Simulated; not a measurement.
Timings for CH6SSi2: LDA, CCSD(T) and more

CH6SSi2 (SMILES S[SiH]1C[SiH2]1) has 10 atoms, and is taken here as neutral and with spin multiplicity 1. A run at the CCSD(T)/def2-TZVPP level (241 basis functions) took 4.6 min, on 2 threads of an AMD EPYC 7B13 (Zen 3).

Neighbour distances include: Si–S 2.13 Å, Si–Si 2.24 Å, Si–C 1.89 to 1.90 Å, S–H 1.35 Å. Single points, run with an electronic-structure code. Each run used 2 threads of an AMD EPYC 7B13 (Zen 3).

Method     Basis                       Energy (hartree)  Correlation energy (hartree)  HOMO–LUMO gap (eV)  Dipole (D)  Wall time  Notes
LDA        def2-TZVPP (241 functions)  −1014.84255       –                             4.53                –           1.9 s
BLYP-D4    def2-TZVPP (241 functions)  −1018.90982       –                             4.64                –           2.9 s
B97M-V     def2-TZVPP (241 functions)  −1018.68720       –                             5.04                –           11 s
r²SCAN-D4  def2-TZVPP (241 functions)  −1018.82910       –                             5.11                1.36        6.5 s      also forces
BHLYP-D4   def2-TZVPP (241 functions)  −1018.91038       –                             8.36                –           4.9 s
HSE06-D4   def2-TZVPP (241 functions)  −1018.48327       –                             5.74                –           5.5 s
PBE0-D4    def2-TZVPP (241 functions)  −1018.50708       –                             6.51                –           4.5 s
B2PLYP     def2-TZVPP (241 functions)  −1018.51708       –                             –                   –           7.5 s      16 frozen orbitals
MP2        def2-QZVPP (447 functions)  −1017.45849       −0.63728                      –                   –           26 s       16 frozen orbitals
RPA@PBE    def2-TZVPP (241 functions)  −1017.79519       −1.05996                      –                   –           5.5 s      16 frozen orbitals
CCSD(T)    def2-TZVPP (241 functions)  −1017.47010       −0.67957                      –                   –           4.6 min    16 frozen orbitals

At the same numerical settings on the same kind of machine, B2PLYP/def2-TZVPP took about 3.9 times as long as LDA/def2-TZVPP, RPA@PBE/def2-TZVPP about 2.9 times and CCSD(T)/def2-TZVPP about 140 times. No ratio to LDA/def2-TZVPP is drawn for r²SCAN-D4/def2-TZVPP or MP2/def2-QZVPP, since the runs differ in settings.

The CCSD(T)/def2-TZVPP run was launched with:
    dft run in.yaml --threads 2 --pin off --events-out ev --progress --plain --max-ram 4352MiB

Times are wall-clock times, each measured once on a host shared with other jobs, which makes it rough. The program was a development build of December 2026, and later builds may differ in speed. Unless noted, its times include a search for a lower state from other starts. Results belong to these settings; their convergence is not shown here.
